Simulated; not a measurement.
# C3H4BF: results and run times by method

C3H4BF has 9 atoms, and is taken here with a charge of +1 and with spin multiplicity 2. A run at the BHLYP-D3(BJ)/pcseg-2 level (206 basis functions) took 16 s, on 2 threads of an Arm Neoverse V2. Every run below took under a minute.

Neighbour distances include: C–F 1.28 Å, C–C 1.19 to 1.45 Å, B–C 1.56 Å, C–H 1.10 Å. Single points, computed with an electronic-structure code. Each run used 2 threads of an Arm Neoverse V2.

| Method | Basis | Energy (hartree) | Wall time | Notes |
| --- | --- | --- | --- | --- |
| PBEsol | 6-31G (53 functions) | −239.65339 | 1.0 s | restricted open-shell; no search from other starts |
| BHLYP-D3(BJ) | pcseg-2 (206 functions) | −240.90529 | 16 s | unrestricted |

No ratio is drawn from the two times, since the runs differ in settings.

The BHLYP-D3(BJ)/pcseg-2 run was launched with `dft run in.yaml --threads 2 --pin off --events-out ev --progress --plain --max-ram 4352MiB`.

Times are wall-clock times, each measured once on a host shared with other jobs, which makes it rough. The times of the program are those of a development build of December 2026. Unless noted, its times include a search for a lower state from other starts. Results belong to these settings; their convergence is not shown here.
